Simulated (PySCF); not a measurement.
# Timings for CH3N2Ra: PBE, B3LYP and more

CH3N2Ra has 7 atoms, and is taken here with a charge of +1 and with spin multiplicity 1. A run at the B3LYP level (97 basis functions) needed 5.2 s in PySCF, on 2 threads of an Intel Xeon Platinum 8488C (Sapphire Rapids), building on an earlier run.

Neighbour distances include: Ra–N 2.60 Å, Ra–C 3.00 Å, C–N 1.34 Å, N–H 1.03 Å. Single points with forces, run with PySCF 2.14.0. Settings: Ra CRENBL with ECP78, N def2-SVP, C def2-SVP, H def2-SVP (97 functions); density fitting; started from an earlier run. Each one ran with 2 threads of an Intel Xeon Platinum 8488C (Sapphire Rapids).
- PBE: 4.8 s; energy −173.09397 hartree, HOMO–LUMO gap 2.77 eV
- HF: 2.0 s; energy −172.03936 hartree, HOMO–LUMO gap 8.92 eV
- B3LYP: 5.2 s; energy −173.26338 hartree, HOMO–LUMO gap 3.95 eV
- PBE0: 4.9 s; energy −173.09160 hartree, HOMO–LUMO gap 4.49 eV

No ratio to PBE is drawn for B3LYP or PBE0, because of a start from an earlier run.

The B3LYP run was launched with `OMP_NUM_THREADS=2 python run.py`.

Times are wall-clock times, each measured once on a host shared with other jobs, which makes it rough. The results hold for the settings shown, and need not be converged.
